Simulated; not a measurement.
The cost of calculations on BaBrCl

The system is a crystal of composition BaBrCl. A relaxation of cell and atoms at the r²SCAN+rVV10 level (6 atoms, 6×6×6 k mesh) took 89 s, on 2 threads of an Arm Neoverse V1. Every run below took under five minutes.

Starting cell: 6 atoms, space group R-3m, edges of 9.132 Å, angles of 33.3°, 34.03 Å³ per atom. Relaxation of cell and atoms, computed with an electronic-structure code. Settings: plane waves to 500 eV with PAW; a 6×6×6 k mesh; no spin polarisation. r²SCAN+rVV10 took 89 s on 2 threads of an Arm Neoverse V1. Result: relaxed volume 34.91 Å³/atom, gap 5.47 eV.

Starting cell: 6 atoms, space group R-3m, edges of 12.283 Å, angles of 22°, 37.90 Å³ per atom. Relaxation of cell and atoms, run with an electronic-structure code. Settings: plane waves to 420 eV with PAW; a 6×6×6 k mesh; no spin polarisation. PBE took 92 s on 1 thread of an Intel Xeon Platinum 8488C (Sapphire Rapids). Result: relaxed volume 45.19 Å³/atom, gap 4.68 eV.

The r²SCAN+rVV10 run was launched with:
    dft run input.yaml --threads 2 --pin off --max-ram 2211MiB --backend cpu --events-out ev --progress --plain --runs-dir out

Each time is the wall time of a single run on a host shared with other jobs, which makes it rough. The times of the program are those of a development build of December 2026. Gaps are read on the k mesh, which can miss the band edges. The results hold for the settings shown, and need not be converged.
